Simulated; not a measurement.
How long does r²SCAN take for CH5BGeZn?

CH5BGeZn has 9 atoms, and is taken here as neutral and with spin multiplicity 1. A run at the r²SCAN-D4/def2-SVP level (116 basis functions) finished in 3.3 s, on 2 threads of an Arm Neoverse V1. Every run below took under ten seconds.

Neighbour distances include: Zn–Ge 2.38 Å, Ge–C 2.05 Å, B–Ge 2.06 Å, C–H 1.09 Å. Single points, run with an electronic-structure code. Hardware for each run: 2 threads of an Arm Neoverse V1.

Method     Basis                     Energy (hartree)  Wall time  Notes
r²SCAN-D4  def2-SVP (116 functions)  −3921.65806       3.3 s      no search from other starts
HF         STO-3G (51 functions)     −3873.64550       3.3 s

No ratio is drawn from the two times, since the runs differ in settings.

The r²SCAN-D4/def2-SVP run was launched with:
    dft run input.yaml --threads 2 --pin off --max-ram 4350MiB --events-out events.jsonl --progress --plain --runs-dir runs

Each time is the wall time of a single run on a shared host, where other jobs can slow it. The program was a development build of December 2026, and later builds may differ in speed. Unless noted, its times include a search for a lower state from other starts. The results hold for the settings shown, and need not be converged.
